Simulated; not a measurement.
# P5 at 8 levels of theory: results, times and hardware

P5 has 5 atoms, and is taken here with a charge of +1 and with spin multiplicity 3, which need not be its ground state. A run at the CCSD(T)/def2-TZVPP level (210 basis functions) finished in 44 s, on 4 threads of an Arm Neoverse V2, building on an earlier run. Every run below took under a minute.

Neighbour distances: P–P 2.26 to 2.33 Å. Single points, run with an electronic-structure code. Settings: unrestricted; no search from other starts. Each one ran with 4 threads of an Arm Neoverse V2.

| Method | Basis | Energy (hartree) | Correlation energy (hartree) | Wall time | Notes |
| --- | --- | --- | --- | --- | --- |
| LDA | def2-TZVP (185 functions) | −1700.28414 | – | 1.2 s | started from an earlier run |
| PBE-D4 | def2-TZVP (185 functions) | −1705.78827 | – | 2.4 s | started from an earlier run |
| r²SCAN-D4 | def2-TZVP (185 functions) | −1706.41233 | – | 7.0 s | started from an earlier run |
| HF | STO-3G (45 functions) | −1684.38950 | – | 0.20 s |  |
| PBE0-D4 | def2-TZVP (185 functions) | −1705.90769 | – | 4.2 s | started from an earlier run |
| PBE-QIDH | def2-TZVP (185 functions) | −1705.44863 | – | 8.0 s | 25 frozen orbitals; started from an earlier run |
| MP2 | def2-TZVP (185 functions) | −1704.13618 | −0.67717 | 3.4 s | 25 frozen orbitals; started from an earlier run |
| CCSD(T) | def2-TZVPP (210 functions) | −1704.23320 | −0.77382 | 44 s | 25 frozen orbitals; started from an earlier run |

No ratio to PBE-D4/def2-TZVP is drawn for the higher levels, because of different settings or a start from an earlier run. ⟨S²⟩ of the unrestricted determinant reaches 2.37, against 2.00 for a pure spin state.

The CCSD(T)/def2-TZVPP run was launched with `dft run in.yaml --threads 4 --pin off --events-out ev --progress --plain --max-ram 8704MiB`.

Each time is the wall time of a single run on a host shared with other jobs, which makes it rough. The times of the program are those of a development build of December 2026. Results belong to these settings; their convergence is not shown here.
